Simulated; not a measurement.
# What HF and r²SCAN cost for Si3NH3

Si3NH3 (SMILES N1=[Si]=[SiH][SiH2]1) has 7 atoms, and is taken here as neutral and with spin multiplicity 1. A run at the r²SCAN-D4/def2-SVP level (83 basis functions) needed 1.1 s, on 2 threads of an Intel Xeon Platinum 8488C (Sapphire Rapids). Every run below took under ten seconds.

Neighbour distances: Si–Si 2.30 to 2.44 Å, Si–N 1.64 to 1.72 Å, Si–H 1.46 to 1.51 Å. Single points, run with an electronic-structure code. Each run used 2 threads of an Intel Xeon Platinum 8488C (Sapphire Rapids).
- r²SCAN-D4 (def2-SVP, 83 functions; no search from other starts): 1.1 s; energy −924.55862 hartree, HOMO–LUMO gap 2.70 eV
- HF (STO-3G, 35 functions): 0.18 s; energy −912.19958 hartree

No cost ratio is given, since the runs differ in settings.

The r²SCAN-D4/def2-SVP run was launched with `dft run input.yaml --threads 2 --pin off --max-ram 4350MiB --events-out events.jsonl --progress --plain --runs-dir runs`.

Each time is the wall time of a single run on a host shared with other jobs, which makes it rough. The times of the program are those of a development build of December 2026. Unless noted, its times include a search for a lower state from other starts. Results belong to these settings; their convergence is not shown here.
